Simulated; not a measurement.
# The cost of calculations on Ge24H30

Ge24H30 has 54 atoms, and is taken here as neutral and with spin multiplicity 3, which need not be its ground state. A run at the PBE0-D4/def2-SVP level (918 basis functions) needed 68 s, on one NVIDIA H100 GPU and 11 threads of an AMD EPYC 7R13 (Zen 3). Every run below took under five minutes.

Neighbour distances: Ge–Ge 2.45 to 2.47 Å, Ge–H 1.56 Å. Single points, run with an electronic-structure code. Settings: def2-SVP (918 functions); unrestricted; no search from other starts; density fitting. Hardware for each run: one NVIDIA H100 GPU and 11 threads of an AMD EPYC 7R13 (Zen 3).
- PBE-D4 (started from an earlier run): 36 s; energy −49852.88704 hartree
- PBE0-D4: 68 s; energy −49854.21095 hartree

No ratio is drawn from the two times, since the runs differ in settings.

The PBE0-D4 run was launched with `dft run in.yaml --threads 11 --pin off --events-out ev --progress --plain --max-ram 174080MiB --backend cuda --devices 0, --max-vram 75GiB`.

Each time is the wall time of a single run on a host shared with other jobs, which makes it rough. The times of the program are those of a development build of December 2026. Results belong to these settings; their convergence is not shown here.
